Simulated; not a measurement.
# Timings for LiZnInF6: PBE and r²SCAN

The system is a periodic cell of composition LiZnInF6. A run at the r²SCAN level (27 atoms, 3×3×5 k mesh) took 5.0 min, on 1 thread of an Arm Neoverse N1.

Cell: 27 atoms, space group P321, edges of 9.100, 9.100 and 4.694 Å, angles of 90°, 90° and 120°, 12.47 Å³ per atom. Single points with forces, stress, populations and field gradients, run with an electronic-structure code. Settings: a 3×3×5 k mesh; no spin polarisation. Hardware for each run: 1 thread of an Arm Neoverse N1.

| Method | Basis | Gap (eV) | Pressure (GPa) | Largest force (eV/Å) | Wall time | Notes |
| --- | --- | --- | --- | --- | --- | --- |
| PBE | PAW, 420 eV | 4.08 | −0.5 | 0.089 | 2.4 min |  |
| r²SCAN | PAW, 500 eV | 4.76 | −5.6 | 0.335 | 5.0 min | also fields on a grid |

No ratio is drawn from the two times, since the runs differ in settings.

The r²SCAN run was launched with `dft run input.yaml --threads 1 --pin off --max-ram 2560MiB --backend cpu --events-out ev --progress --plain --runs-dir out`.

Each time is the wall time of a single run on a shared host, where other jobs can slow it. The program was a development build of December 2026, and later builds may differ in speed. Gaps are read on the k mesh, which can miss the band edges. Results belong to these settings; their convergence is not shown here.
